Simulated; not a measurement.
# Si2NH5ClF at 2 levels of theory: results, times and hardware

Si2NH5ClF has 10 atoms, and is taken here with a charge of +1 and with spin multiplicity 2. A run at the PBE0/def2-TZVPD level (254 basis functions) finished in 26 s, on 2 threads of an Arm Neoverse V2. Every run below took under a minute.

Neighbour distances include: Si–Cl 2.05 Å, Si–F 1.62 Å, Si–N 1.71 to 1.75 Å, Si–H 1.48 to 1.49 Å. Single point, run with an electronic-structure code. Settings: def2-TZVPD (254 functions); unrestricted. PBE0 took 26 s on 2 threads of an Arm Neoverse V2. Result: energy −1196.13272 hartree.

Another geometry was used too. Neighbour distances include: Si–Cl 2.04 Å, Si–F 1.59 Å, Si–N 1.69 to 1.74 Å, Si–H 1.47 to 1.49 Å. Single point, run with an electronic-structure code. Settings: 6-31++G** (132 functions); unrestricted; density fitting. ωB97 took 6.0 s on 4 threads of an Arm Neoverse V1. Result: energy −1196.47638 hartree.

The PBE0/def2-TZVPD run was launched with `dft run input.yaml --threads 2 --pin off --max-ram 4350MiB --events-out events.jsonl --progress --plain --runs-dir runs`.

Each time is the wall time of a single run on a shared host, where other jobs can slow it. The program was a development build of December 2026, and later builds may differ in speed. Unless noted, its times include a search for a lower state from other starts. The results hold for the settings shown, and need not be converged.
